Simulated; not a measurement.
# The cost of calculations on Al2HSeF

Al2HSeF (SMILES [F][Al]1[AlH][Se]1) has 5 atoms, and is taken here as neutral and with spin multiplicity 1. A run at the CCSD(T)/def2-TZVPP level (177 basis functions) took 54 s, on 2 threads of an Arm Neoverse V1. Every run below took under a minute.

Neighbour distances: Al–Se 2.34 to 2.36 Å, Al–Al 2.39 Å, Al–F 1.64 Å, Al–H 1.58 Å. Single points, run with an electronic-structure code. Each run used 2 threads of an Arm Neoverse V1.

| Method | Basis | Energy (hartree) | Correlation energy (hartree) | HOMO–LUMO gap (eV) | Dipole (D) | Wall time | Notes |
| --- | --- | --- | --- | --- | --- | --- | --- |
| BLYP-D4 | def2-TZVPP (177 functions) | −2987.09351 | – | 2.46 | – | 2.4 s |  |
| revPBE-D4 | def2-TZVPP (177 functions) | −2986.71670 | – | 2.47 | – | 2.2 s |  |
| B97M-V | def2-TZVPP (177 functions) | −2986.45743 | – | 2.69 | – | 10 s |  |
| r²SCAN-D4 | def2-TZVPP (177 functions) | −2986.94426 | – | 2.73 | 1.92 | 6.5 s | also forces |
| HSE06-D4 | def2-TZVPP (177 functions) | −2986.43158 | – | 3.29 | – | 3.8 s |  |
| LC-ωPBE | def2-TZVPP (177 functions) | −2986.48344 | – | 8.28 | – | 3.0 s |  |
| PBE0-D4 | def2-TZVPP (177 functions) | −2986.44443 | – | 4.04 | – | 3.6 s |  |
| PBE-QIDH | def2-TZVPP (177 functions) | −2985.93386 | – | – | – | 6.5 s | 20 frozen orbitals |
| MP2 | def2-QZVPP (316 functions) | −2984.95247 | −0.99527 | – | – | 18 s | 20 frozen orbitals |
| RPA@PBE | def2-TZVPP (177 functions) | −2984.86024 | −1.02718 | – | – | 5.5 s | 20 frozen orbitals |
| CCSD(T) | def2-TZVPP (177 functions) | −2984.58961 | −0.69766 | – | – | 54 s | 20 frozen orbitals |

On like hardware and at like settings, PBE-QIDH/def2-TZVPP took about 2.7 times as long as BLYP-D4/def2-TZVPP, RPA@PBE/def2-TZVPP about 2.3 times and CCSD(T)/def2-TZVPP about 22 times. No ratio to BLYP-D4/def2-TZVPP is drawn for r²SCAN-D4/def2-TZVPP or MP2/def2-QZVPP, since the runs differ in settings.

The CCSD(T)/def2-TZVPP run was launched with `dft run in.yaml --threads 2 --pin off --events-out ev --progress --plain --max-ram 4352MiB`.

Each time is the wall time of a single run on a shared host, where other jobs can slow it. The times of the program are those of a development build of December 2026. Unless noted, its times include a search for a lower state from other starts. The results hold for the settings shown, and need not be converged.
